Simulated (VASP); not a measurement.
# What PBE and r²SCAN cost for CeC

The system is a crystal of composition CeC. A run at the r²SCAN level (2 atoms, 11×11×11 k mesh) needed 11 min in VASP, with 1 MPI rank on an AMD EPYC (Zen 5).

Cell: 2 atoms, space group F-43m, edges of 3.882 Å, angles of 60°, 20.68 Å³ per atom. Single points with fields on a grid, computed with VASP 6.6.1. Settings: an 11×11×11 k mesh.
- PBE (plane waves to 600 eV with PAW (C, Ce); no spin polarisation): 38 s with 1 MPI rank on an Intel Xeon; gap 0.20 eV, pressure −0.1 GPa
- r²SCAN (plane waves to 800 eV with PAW (C, Ce); spin-polarised; also populations): 11 min with 1 MPI rank on an AMD EPYC (Zen 5); gap 0.41 eV, pressure −0.6 GPa

No cost ratio is given, since the runs differ in hardware and settings. The time of r²SCAN includes a first step with PBE, which took 3.9 min.

Each step of the r²SCAN run was launched with `mpirun -np 1 vasp_std > vasp.out`.

Each time is the wall time of a single run on a host shared with other jobs, which makes it rough. Gaps are read on the k mesh, which can miss the band edges. Some runs may not have reached the lowest state. The results hold for the settings shown, and need not be converged.
